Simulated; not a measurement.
# CH3ClSi2: results and run times by method

CH3ClSi2 has 7 atoms, and is taken here as neutral and with spin multiplicity 1. A run at the CCSD(T)/def2-TZVPP level (199 basis functions) took 46 s, on 2 threads of an AMD EPYC 7B13 (Zen 3). Every run below took under a minute.

Neighbour distances: Si–Cl 2.27 to 2.29 Å, Si–C 1.85 Å, C–H 1.09 to 1.18 Å. Single points, computed with an electronic-structure code. Settings: def2-TZVPP (199 functions). Each run used 2 threads of an AMD EPYC 7B13 (Zen 3).

| Method | Energy (hartree) | Correlation energy (hartree) | HOMO–LUMO gap (eV) | Wall time | Notes |
| --- | --- | --- | --- | --- | --- |
| PBE-D4 | −1078.50497 | – | – | 2.6 s |  |
| r²SCAN-D4 | −1078.91377 | – | – | 4.3 s |  |
| B3LYP-D4 | −1079.08889 | – | – | 2.9 s |  |
| PBE0-D4 | −1078.58365 | – | 2.64 | 3.3 s |  |
| ωB97M-V | −1078.93291 | – | – | 8.5 s |  |
| CCSD(T) | −1077.54665 | −0.69236 | – | 46 s | 16 frozen orbitals |

With matching settings and hardware, r²SCAN-D4 took about 1.6 times as long as PBE-D4, ωB97M-V about 3.3 times and CCSD(T) about 17 times.

The CCSD(T) run was launched with `dft run in.yaml --threads 2 --pin off --events-out ev --progress --plain --max-ram 4352MiB`.

Each time is the wall time of a single run on a host shared with other jobs, which makes it rough. The times of the program are those of a development build of December 2026. Unless noted, its times include a search for a lower state from other starts. Results belong to these settings; their convergence is not shown here.
